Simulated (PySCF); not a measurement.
# Timings for C8H7PSe: ωB97X-D and PBE0

C8H7PSe (SMILES C#C[PH](=[Se])c1ccccc1) has 17 atoms, and is taken here as neutral and with spin multiplicity 1. An NMR calculation at the PBE0/pcSseg-1 level (236 basis functions) finished in 45 s in PySCF, on 1 thread of an Arm Neoverse V2. Every run below took under five minutes.

Neighbour distances include: P–Se 2.09 Å, C–P 1.77 to 1.82 Å, C–C 1.21 to 1.40 Å, P–H 1.42 Å. NMR calculations, computed with PySCF 2.14.0 (with in-house routines). Settings: pcSseg-1 (236 functions); density fitting. Each one ran with 1 thread of an Arm Neoverse V2.

| Method | Mean C shielding (ppm) | Mean H shielding (ppm) | HOMO–LUMO gap (eV) | Wall time | Notes |
| --- | --- | --- | --- | --- | --- |
| PBE0 | 59.4 | 23.75 | 5.51 | 45 s | continuum solvent, dimethylsulfoxide |
| ωB97X-D | 59.2 | 24.19 | 8.45 | 61 s |  |

No cost ratio is given, since the runs differ in settings.

Each time is the wall time of a single run on a host shared with other jobs, which makes it rough. The results hold for the settings shown, and need not be converged.
